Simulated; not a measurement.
# Timings for LiZr2Os: PBE and r²SCAN

The system is a crystal of composition LiZr2Os. A relaxation of cell and atoms at the r²SCAN level (4 atoms, 12×12×12 k mesh) finished in 78 s, on 1 thread of an Intel Xeon Platinum 8259CL (Cascade Lake).

Starting cell: 4 atoms, space group Fm-3m, edges of 4.658 Å, angles of 60°, 17.86 Å³ per atom. Relaxations of cell and atoms, computed with an electronic-structure code. Settings: a 12×12×12 k mesh; no spin polarisation.
- PBE (plane waves to 420 eV with PAW): 33 s on 1 thread of an Arm Neoverse V1; relaxed volume 17.93 Å³/atom, no gap
- r²SCAN (plane waves to 500 eV with PAW): 78 s on 1 thread of an Intel Xeon Platinum 8259CL (Cascade Lake); relaxed volume 17.84 Å³/atom, no gap

No cost ratio is given, since the runs differ in hardware and settings.

The r²SCAN run was launched with `dft run input.yaml --threads 1 --pin off --max-ram 2560MiB --backend cpu --events-out ev --progress --plain --runs-dir out`.

Times are wall-clock times, each measured once on a shared host, where other jobs can slow it. The program was a development build of December 2026, and later builds may differ in speed. Results belong to these settings; their convergence is not shown here.
